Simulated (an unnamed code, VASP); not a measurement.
# Timings for CaPd2Si2: r²SCAN

The system is a crystal of composition CaPd2Si2. A relaxation of cell and atoms at the r²SCAN level (5 atoms, 12×12×12 k mesh) took 5.1 min in the unnamed code, on 1 thread of an Arm Neoverse V1.

Starting cell: 5 atoms, space group I4/mmm, edges of 5.734 Å, angles of 136.7°, 136.7° and 62.9°, 17.50 Å³ per atom. Relaxation of cell and atoms, computed with the unnamed code. Further output: fields on a grid. Settings: plane waves to 500 eV with PAW; a 12×12×12 k mesh; no spin polarisation. r²SCAN took 5.1 min on 1 thread of an Arm Neoverse V1. Result: relaxed volume 17.39 Å³/atom, no gap.

Another cell: 5 atoms, space group I4/mmm, edges of 5.762 Å, angles of 137.3°, 137.3° and 62°, 17.41 Å³ per atom. Single point with forces and stress, run with VASP 6.6.1. Settings: plane waves to 520 eV with PAW (Ca_sv, Pd, Si); a 6×6×6 k mesh; no spin polarisation; PBE. Result: no gap, pressure 2.0 GPa, largest force 0.023 eV/Å.

The r²SCAN run was launched with `dft run input.yaml --threads 1 --pin off --max-ram 2560MiB --backend cpu --events-out ev --progress --plain --runs-dir out`.

Times are wall-clock times, each measured once on a host shared with other jobs, which makes it rough. The times of the unnamed code are those of a development build of December 2026. The results hold for the settings shown, and need not be converged.
